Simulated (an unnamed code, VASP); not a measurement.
# WTeSe: results and run times by method

The system is a slab of composition WTeSe. A run at the HSE06 level (3 atoms, 6×6×1 k mesh) finished in 32 s in the unnamed code, on one NVIDIA H100 GPU and 2 threads of an AMD EPYC 7R13 (Zen 3).

Cell: 3 atoms, edges of 3.412, 3.412 and 30.936 Å, angles of 90°, 90° and 120°. Single points with forces and stress, run with the unnamed code. Settings: no spin polarisation.

| Method | Basis | k mesh | Gap (eV) | Largest force (eV/Å) | Wall time | Hardware | Notes |
| --- | --- | --- | --- | --- | --- | --- | --- |
| PBE | PAW, 420 eV | 6×6×1 | 0.12 | 0.417 | 1.6 s | 4 threads, Arm Neoverse V2 |  |
| r²SCAN | PAW, 500 eV | 12×12×1 | none | 0.002 | 17 s | 2 threads, AMD EPYC 7R13 (Zen 3) | also bands on a path |
| HSE06 | PAW, 420 eV | 6×6×1 | none | 0.091 | 32 s | 1 × NVIDIA H100 + 2 threads, AMD EPYC 7R13 (Zen 3) | also bands on a path |
| PBE0 | PAW, 420 eV | 6×6×1 | 0.68 | 0.079 | 27 s | 1 × NVIDIA H100 + 2 threads, AMD EPYC 7R13 (Zen 3) |  |

No ratio to PBE is drawn for r²SCAN, HSE06 or PBE0, since the runs differ in hardware or settings. HSE06 gives no gap where PBE gives 0.12 eV.

The cell is the same as above. Single points with forces and stress, run with VASP 6.6.1. Settings: a 6×6×1 k mesh; no spin polarisation.

| Method | Basis | Gap (eV) | Largest force (eV/Å) |
| --- | --- | --- | --- |
| PBE | PAW (Se, Te, W_sv), 400 eV | 0.12 | 0.433 |
| r²SCAN | PAW (Se, Te, W_sv), 440 eV | 0.12 | 0.096 |
| HSE06 | PAW (Se, Te, W_sv), 400 eV | 0.18 | 0.132 |

The gap is 0.06 eV wider with HSE06 than with PBE.

The starting cell is the same as above. Relaxation of the atoms and part of the cell, computed with the unnamed code. Settings: plane waves to 420 eV with PAW; a 6×6×1 k mesh; no spin polarisation. HSE06 took 3.3 min on one NVIDIA H100 GPU and 2 threads of an AMD EPYC 7R13 (Zen 3). Result: gap 0.35 eV.

Another structure of this composition, at the start: 3 atoms, edges of 3.385, 3.385 and 30.936 Å, angles of 90°, 90° and 120°. Relaxations of the atoms and part of the cell, computed with the unnamed code. Settings: a 12×12×1 k mesh; no spin polarisation. Each run used one NVIDIA H100 GPU and 2 threads of an AMD EPYC 7R13 (Zen 3).

| Method | Basis | Gap (eV) | Wall time | Notes |
| --- | --- | --- | --- | --- |
| LDA | PAW, 420 eV | 0.20 | 13 s | also fields on a grid |
| r²SCAN | PAW, 500 eV | none | 10 s |  |

No cost ratio is given, since the runs differ in settings. A busy host probably lengthened the run of LDA.

Each step of the HSE06 (VASP) run was launched with `mpirun -np 1 vasp_std > vasp.out`.

Times are wall-clock times, each measured once on a shared host, where other jobs can slow it. Other jobs may have used the GPU too. The times of the unnamed code are those of a development build of December 2026. Gaps lie between the cell's highest filled and lowest empty level on the k mesh. The results hold for the settings shown, and need not be converged.
